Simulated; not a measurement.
What HF and r²SCAN cost for C2H4N

C2H4N (SMILES C1=[NH+]C1) has 7 atoms, and is taken here with a charge of +1 and with spin multiplicity 1. A run at the r²SCAN-D4/def2-SVP level (62 basis functions) needed 0.79 s, on 2 threads of an Arm Neoverse V1.

Neighbour distances: C–N 1.25 to 1.48 Å, C–C 1.47 Å, N–H 1.01 Å, C–H 1.07 to 1.08 Å. Single points, run with an electronic-structure code. Hardware for each run: 2 threads of an Arm Neoverse V1.

Method     Basis                    Energy (hartree)  Wall time  Notes
r²SCAN-D4  def2-SVP (62 functions)  −132.81833        0.79 s     no search from other starts
HF         STO-3G (19 functions)    −130.55119        0.08 s

No ratio is drawn from the two times, since the runs differ in settings.

The r²SCAN-D4/def2-SVP run was launched with:
    dft run input.yaml --threads 2 --pin off --max-ram 4350MiB --events-out events.jsonl --progress --plain --runs-dir runs

Times are wall-clock times, each measured once on a host shared with other jobs, which makes it rough. The program was a development build of December 2026, and later builds may differ in speed. Unless noted, its times include a search for a lower state from other starts. The results hold for the settings shown, and need not be converged.
